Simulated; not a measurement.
What PBE and HSE06 cost for W18HSe36

The system is a supercell of composition W18HSe36. A run at the HSE06 level (55 atoms, 1×1×1 shifted k mesh) took 1.9 min, on one NVIDIA H100 GPU and 2 threads of an AMD EPYC 7R13 (Zen 3), building on an earlier run.

Cell: 55 atoms, edges of 9.750, 9.750 and 12.826 Å, angles of 90°, 90° and 120°, 19.20 Å³ per atom. Single points with forces, run with an electronic-structure code. Settings: a 1×1×1 shifted k mesh; spin-polarised; total moment held. Each run used one NVIDIA H100 GPU and 2 threads of an AMD EPYC 7R13 (Zen 3).

Method  Basis                         Gap (eV)  Largest force (eV/Å)  Net moment (μB)  Wall time  Notes
PBE     PAW (an earlier set), 550 eV  0.35      0.022                 1.00             5.6 s
r²SCAN  PAW (an earlier set), 500 eV  0.64      0.404                 1.00             12 s
HSE06   PAW (an earlier set), 420 eV  –         0.574                 –                1.9 min    started from an earlier run; also populations, field gradients and analysis of states

No ratio to PBE is drawn for r²SCAN or HSE06, since the runs differ in settings. At one k point in this cell, the results of HSE06 may be off.

Each time is the wall time of a single run on a host shared with other jobs, which makes it rough. Other jobs may have used the GPU too. The times of the program are those of a development build of December 2026. With spin, its times can include a search for a lower state. Gaps lie between the cell's highest filled and lowest empty level on the k mesh. The 1×1×1 mesh is coarse, and a denser one would cost more. Results belong to these settings; their convergence is not shown here.
